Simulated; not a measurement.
# The cost of calculations on NaAl2O3

The system is a crystal of composition NaAl2O3. A run at the r²SCAN level (6 atoms, 12×12×4 k mesh) took 11 s, on 1 thread of an Intel Xeon 6975P-C (Granite Rapids). Every run below took under a minute.

Cell: 6 atoms, space group P-3m1, edges of 2.929, 2.929 and 11.826 Å, angles of 90°, 90° and 120°, 14.64 Å³ per atom. Single points with forces and stress, run with an electronic-structure code. Settings: a 12×12×4 k mesh; no spin polarisation. Each one ran with 1 thread of an Intel Xeon 6975P-C (Granite Rapids).
- PBE (plane waves to 420 eV with PAW; also bands on a path, DOS, Bader charges, populations and fields on a grid): 42 s; no gap, pressure 0.0 GPa, largest force 0.004 eV/Å
- r²SCAN (plane waves to 500 eV with PAW): 11 s; no gap, pressure −3.6 GPa, largest force 0.501 eV/Å

No cost ratio is given, since the runs differ in settings.

The r²SCAN run was launched with `dft run input.yaml --threads 1 --pin off --max-ram 2560MiB --backend cpu --events-out ev --progress --plain --runs-dir out`.

Times are wall-clock times, each measured once on a host shared with other jobs, which makes it rough. The program was a development build of December 2026, and later builds may differ in speed. The results hold for the settings shown, and need not be converged.
